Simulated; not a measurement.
Timings for Ni2SeF2: PBE and r²SCAN

The system is a crystal of composition Ni2SeF2. A run at the r²SCAN level (5 atoms, 12×12×12 k mesh) needed 1.7 min, on 1 thread of an Arm Neoverse V1.

Cell: 5 atoms, space group R-3m, edges of 8.532 Å, angles of 22.2°, 15.49 Å³ per atom. Single points with forces and stress, computed with an electronic-structure code. Settings: a 12×12×12 k mesh; no spin polarisation. Hardware for each run: 1 thread of an Arm Neoverse V1.

Method  Basis        Gap (eV)  Pressure (GPa)  Largest force (eV/Å)  Wall time  Notes
PBE     PAW, 420 eV  none      0.0             0.000                 2.3 min    also bands on a path, DOS, Bader charges and populations
r²SCAN  PAW, 500 eV  0.04      −3.3            0.278                 1.7 min

No cost ratio is given, since the runs differ in settings.

The r²SCAN run was launched with:
    dft run input.yaml --threads 1 --pin off --max-ram 2560MiB --backend cpu --events-out ev --progress --plain --runs-dir out

Times are wall-clock times, each measured once on a shared host, where other jobs can slow it. The program was a development build of December 2026, and later builds may differ in speed. Gaps are read on the k mesh, which can miss the band edges. The results hold for the settings shown, and need not be converged.
